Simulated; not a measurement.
# Timings for CH7BSi2: LDA, CCSD(T) and more

CH7BSi2 has 11 atoms, and is taken here as neutral and with spin multiplicity 1. A run at the CCSD(T)/def2-TZVPP level (244 basis functions) took 8.0 min, on 2 threads of an Arm Neoverse V2.

Neighbour distances include: Si–Si 2.71 Å, Si–C 1.90 Å, B–Si 2.03 Å, Si–H 1.49 Å. Single points, computed with an electronic-structure code. Each run used 2 threads of an Arm Neoverse V2.

| Method | Basis | Energy (hartree) | Correlation energy (hartree) | HOMO–LUMO gap (eV) | Dipole (D) | Wall time | Notes |
| --- | --- | --- | --- | --- | --- | --- | --- |
| LDA | def2-TZVPP (244 functions) | −643.10941 | – | 2.13 | – | 2.4 s |  |
| BLYP-D4 | def2-TZVPP (244 functions) | −646.09600 | – | 2.34 | – | 3.4 s |  |
| B97M-V | def2-TZVPP (244 functions) | −646.00222 | – | 2.72 | – | 15 s |  |
| r²SCAN-D4 | def2-TZVPP (244 functions) | −646.03593 | – | 2.73 | 0.53 | 7.5 s | also forces |
| HSE06-D4 | def2-TZVPP (244 functions) | −645.78902 | – | 3.52 | – | 4.6 s |  |
| PBE0-D4 | def2-TZVPP (244 functions) | −645.80776 | – | 4.29 | – | 4.5 s |  |
| r²SCAN0-D4 | def2-TZVPP (244 functions) | −646.02658 | – | 4.56 | – | 7.5 s |  |
| PBE-QIDH | def2-TZVPP (244 functions) | −645.61733 | – | – | – | 8.5 s | 12 frozen orbitals |
| MP2 | def2-QZVPP (464 functions) | −645.04591 | −0.54717 | – | – | 35 s | 12 frozen orbitals |
| RPA@PBE | def2-TZVPP (244 functions) | −645.38876 | −0.96459 | – | – | 7.0 s | 12 frozen orbitals |
| CCSD(T) | def2-TZVPP (244 functions) | −645.07422 | −0.59607 | – | – | 8.0 min | 12 frozen orbitals |

At the same numerical settings on the same kind of machine, PBE-QIDH/def2-TZVPP took about 3.6 times as long as LDA/def2-TZVPP, RPA@PBE/def2-TZVPP about 2.9 times and CCSD(T)/def2-TZVPP about 200 times. No ratio to LDA/def2-TZVPP is drawn for r²SCAN-D4/def2-TZVPP or MP2/def2-QZVPP, since the runs differ in settings.

The CCSD(T)/def2-TZVPP run was launched with `dft run in.yaml --threads 2 --pin off --events-out ev --progress --plain --max-ram 4352MiB`.

Times are wall-clock times, each measured once on a shared host, where other jobs can slow it. The program was a development build of December 2026, and later builds may differ in speed. Unless noted, its times include a search for a lower state from other starts. Results belong to these settings; their convergence is not shown here.
